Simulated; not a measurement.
# The cost of calculations on CClFSi

CClFSi (SMILES FC(=[Si])Cl) has 4 atoms, and is taken here as neutral and with spin multiplicity 3, which need not be its ground state. A run at the r²SCAN-D4/def2-SVP level (64 basis functions) took 5.7 s, on 1 thread of an Intel Xeon at 2.5 GHz (Skylake/Cascade Lake).

Neighbour distances: C–Cl 1.73 Å, Si–C 1.90 Å, C–F 1.36 Å. Single points, computed with an electronic-structure code. Settings: unrestricted. Hardware for each run: 1 thread of an Intel Xeon at 2.5 GHz (Skylake/Cascade Lake).

| Method | Basis | Energy (hartree) | Wall time | Notes |
| --- | --- | --- | --- | --- |
| r²SCAN-D4 | def2-SVP (64 functions) | −887.04112 | 5.7 s | no search from other starts |
| HF | STO-3G (28 functions) | −875.50475 | 2.4 s |  |

No cost ratio is given, since the runs differ in settings. A busy host probably lengthened the run of HF/STO-3G.

The r²SCAN-D4/def2-SVP run was launched with `dft run input.yaml --threads 1 --pin off --max-ram 2610MiB --events-out events.jsonl --progress --plain --runs-dir runs`.

Times are wall-clock times, each measured once on a host shared with other jobs, which makes it rough. The program was a development build of December 2026, and later builds may differ in speed. Unless noted, its times include a search for a lower state from other starts. The results hold for the settings shown, and need not be converged.
